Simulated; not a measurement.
# Timings for CH5FOSeSi: LDA, CCSD(T) and more

CH5FOSeSi (SMILES OC(F)([SiH3])[SeH]) has 10 atoms, and is taken here as neutral and with spin multiplicity 1. A run at the CCSD(T)/def2-TZVPP level (253 basis functions) needed 3.1 min, on 4 threads of a virtual AMD Turin. Every run below took under five minutes.

Neighbour distances include: C–Se 1.97 Å, Si–C 1.91 Å, C–F 1.39 Å, C–O 1.38 Å. Single points, run with an electronic-structure code. Each one ran with 4 threads of a virtual AMD Turin.

| Method | Basis | Energy (hartree) | Correlation energy (hartree) | HOMO–LUMO gap (eV) | Dipole (D) | Wall time | Notes |
| --- | --- | --- | --- | --- | --- | --- | --- |
| LDA | def2-TZVPP (253 functions) | −2901.18114 | – | 4.29 | – | 1.8 s |  |
| BLYP-D4 | def2-TZVPP (253 functions) | −2907.31834 | – | 4.31 | – | 3.0 s |  |
| B97M-V | def2-TZVPP (253 functions) | −2906.73320 | – | 4.89 | – | 7.5 s |  |
| r²SCAN-D4 | def2-TZVPP (253 functions) | −2907.17103 | – | 4.87 | 1.94 | 4.3 s | also forces |
| CAM-B3LYP-D4 | def2-TZVPP (253 functions) | −2907.37648 | – | 8.74 | – | 3.9 s |  |
| HSE06-D4 | def2-TZVPP (253 functions) | −2906.67103 | – | 5.64 | – | 4.0 s |  |
| PBE0-D4 | def2-TZVPP (253 functions) | −2906.68467 | – | 6.41 | – | 3.8 s |  |
| B2PLYP | def2-TZVPP (253 functions) | −2906.66765 | – | – | – | 7.0 s | 17 frozen orbitals |
| MP2 | def2-QZVPP (480 functions) | −2905.42442 | −1.42731 | – | – | 26 s | 17 frozen orbitals |
| RPA@PBE | def2-TZVPP (253 functions) | −2905.53167 | −1.67814 | – | – | 5.0 s | 17 frozen orbitals |
| CCSD(T) | def2-TZVPP (253 functions) | −2905.06391 | −1.13280 | – | – | 3.1 min | 17 frozen orbitals |

With matching settings and hardware, B2PLYP/def2-TZVPP took about 4.0 times as long as LDA/def2-TZVPP, RPA@PBE/def2-TZVPP about 2.9 times and CCSD(T)/def2-TZVPP about 110 times. No ratio to LDA/def2-TZVPP is drawn for r²SCAN-D4/def2-TZVPP or MP2/def2-QZVPP, since the runs differ in settings.

Times are wall-clock times, each measured once on a shared host, where other jobs can slow it. The times of the program are those of a development build of December 2026. Unless noted, its times include a search for a lower state from other starts. The results hold for the settings shown, and need not be converged.
